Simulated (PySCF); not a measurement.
# C5H6FN at 2 levels of theory: results, times and hardware

C5H6FN (SMILES C#CC1(CF)CN1) has 13 atoms, and is taken here as neutral and with spin multiplicity 1. A run at the PBE0/def2-SVP level (128 basis functions) finished in 11 s in PySCF, on 1 thread of an Arm Neoverse N1. Every run below took under a minute.

Neighbour distances include: C–F 1.37 Å, C–N 1.44 to 1.46 Å, C–C 1.21 to 1.51 Å, N–H 1.02 Å. TDDFT calculation with polarisability, computed with PySCF 2.14.0 (with in-house routines). Settings: def2-SVPD (191 functions); density fitting; continuum solvent, chloroform. CAM-B3LYP (6 singlets) took 48 s on 1 thread of an Arm Neoverse N1. Result: lowest singlet excitation 6.21 eV, HOMO–LUMO gap 10.14 eV.

The geometry is the same as above. Single point, run with PySCF 2.14.0 (with in-house routines). Settings: def2-SVP (128 functions); density fitting; continuum solvent, chloroform. PBE0 took 11 s on 1 thread of an Arm Neoverse N1. Result: energy −347.97344 hartree, HOMO–LUMO gap 7.96 eV, dipole 3.00 D.

Each time is the wall time of a single run on a host shared with other jobs, which makes it rough. Results belong to these settings; their convergence is not shown here.
